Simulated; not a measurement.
# CuSiH2SF at 2 levels of theory: results, times and hardware

CuSiH2SF has 6 atoms, and is taken here with a charge of +1 and with spin multiplicity 2. A run at the r²SCAN-D4/def2-SVP level (91 basis functions) needed 4.2 s, on 2 threads of an Arm Neoverse V1. Every run below took under ten seconds.

Neighbour distances: Cu–S 2.22 Å, Si–S 2.20 Å, Si–F 1.60 Å, Si–H 1.45 Å. Single points, computed with an electronic-structure code. Settings: unrestricted. Hardware for each run: 2 threads of an Arm Neoverse V1.
- r²SCAN-D4 (def2-SVP, 91 functions; no search from other starts): 4.2 s; energy −2428.39996 hartree
- HF (STO-3G, 43 functions): 9.3 s; energy −2398.36900 hartree

No cost ratio is given, since the runs differ in settings. ⟨S²⟩ of the unrestricted determinant reaches 1.78, against 0.75 for a pure spin state.

The r²SCAN-D4/def2-SVP run was launched with `dft run input.yaml --threads 2 --pin off --max-ram 4350MiB --events-out events.jsonl --progress --plain --runs-dir runs`.

Each time is the wall time of a single run on a host shared with other jobs, which makes it rough. The program was a development build of December 2026, and later builds may differ in speed. Unless noted, its times include a search for a lower state from other starts. The results hold for the settings shown, and need not be converged.
